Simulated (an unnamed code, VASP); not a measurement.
# How long does LC-ωPBE take for EuGaSi?

The system is a crystal of composition EuGaSi. A run at the LC-ωPBE level (3 atoms, 6×6×4 k mesh) needed 5.1 min in the unnamed code, on 4 threads of an Intel Xeon Platinum 8375C (Ice Lake), building on an earlier run.

Cell: 3 atoms, space group P-6m2, edges of 4.151, 4.151 and 4.478 Å, angles of 90°, 90° and 120°, 22.27 Å³ per atom. Single points with forces, stress and populations, run with the unnamed code. Settings: plane waves to 420 eV with PAW; a 6×6×4 k mesh; spin-polarised. Hardware for each run: 4 threads of an Intel Xeon Platinum 8375C (Ice Lake).
- PBE (also fields on a grid): 5.8 s; no gap, pressure −0.2 GPa, net moment 6.95 μB
- LC-ωPBE (started from an earlier run; also DOS): 5.1 min; no gap, pressure −1.3 GPa, net moment 7.18 μB
- revPBE0 (started from an earlier run; also DOS): 1.9 min; no gap, pressure 2.5 GPa, net moment 7.21 μB

No ratio to PBE is drawn for LC-ωPBE or revPBE0, since the runs differ in settings.

Another cell: 3 atoms, space group P-6m2, edges of 4.147, 4.147 and 4.486 Å, angles of 90°, 90° and 120°, 22.27 Å³ per atom. Single points with forces, stress and populations, computed with VASP 6.6.1. Settings: spin-polarised.
- PBE+U (plane waves to 600 eV with PAW (Eu, Ga_d, Si); 6×6×6 mesh; U = 6 eV on Eu): no gap, pressure 2.6 GPa, net moment 7.23 μB
- r²SCAN (plane waves to 800 eV with PAW (Eu, Ga_d, Si); 8×8×7 mesh): no gap, pressure −0.7 GPa, net moment 7.04 μB

The LC-ωPBE run was launched with `dft run input.yaml --threads 4 --pin off --max-ram 6144MiB --backend cpu --events-out ev --progress --plain --runs-dir out`.

Each time is the wall time of a single run on a shared host, where other jobs can slow it. The unnamed code was a development build of December 2026, and later builds may differ in speed. With spin, its times can include a search for a lower state. The results hold for the settings shown, and need not be converged.
